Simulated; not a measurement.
# In10Sb11H28 at 5 levels of theory: results, times and hardware

In10Sb11H28 has 49 atoms, and is taken here with a charge of +1 and with spin multiplicity 1. A run at the RPA@PBE/def2-SVP level (686 basis functions) finished in 27 s, on one NVIDIA H100 GPU and 4 threads of an AMD EPYC 7R13 (Zen 3), building on an earlier run. Every run below took under a minute.

Neighbour distances: In–Sb 2.81 to 2.99 Å, Sb–H 1.71 to 1.72 Å, In–H 1.73 to 1.77 Å. Single points, run with an electronic-structure code. Settings: def2-SVP (686 functions); no search from other starts; core potential; started from an earlier run. Hardware for each run: one NVIDIA H100 GPU and 4 threads of an AMD EPYC 7R13 (Zen 3).
- PBE-D4 (density fitting; also forces): 15 s; energy −4561.05370 hartree, HOMO–LUMO gap 2.56 eV
- r²SCAN-D4 (density fitting): 15 s; energy −4562.81586 hartree, HOMO–LUMO gap 2.89 eV
- PBE0-D4 (density fitting; also forces): 21 s; energy −4561.23142 hartree, HOMO–LUMO gap 4.01 eV
- MP2 (84 frozen orbitals): 24 s; energy −4542.62352 hartree, correlation energy −2.33221 hartree
- RPA@PBE (84 frozen orbitals): 27 s; energy −4544.05721 hartree, correlation energy −4.15470 hartree

No ratio to PBE-D4 is drawn for the higher levels, because of different settings or a start from an earlier run.

The RPA@PBE run was launched with `dft run in.yaml --threads 4 --pin off --events-out ev --progress --plain --max-ram 66560MiB --backend cuda --devices 0, --max-vram 37GiB`.

Each time is the wall time of a single run on a host shared with other jobs, which makes it rough. Other jobs may have used the GPU too. The times of the program are those of a development build of December 2026. Results belong to these settings; their convergence is not shown here.
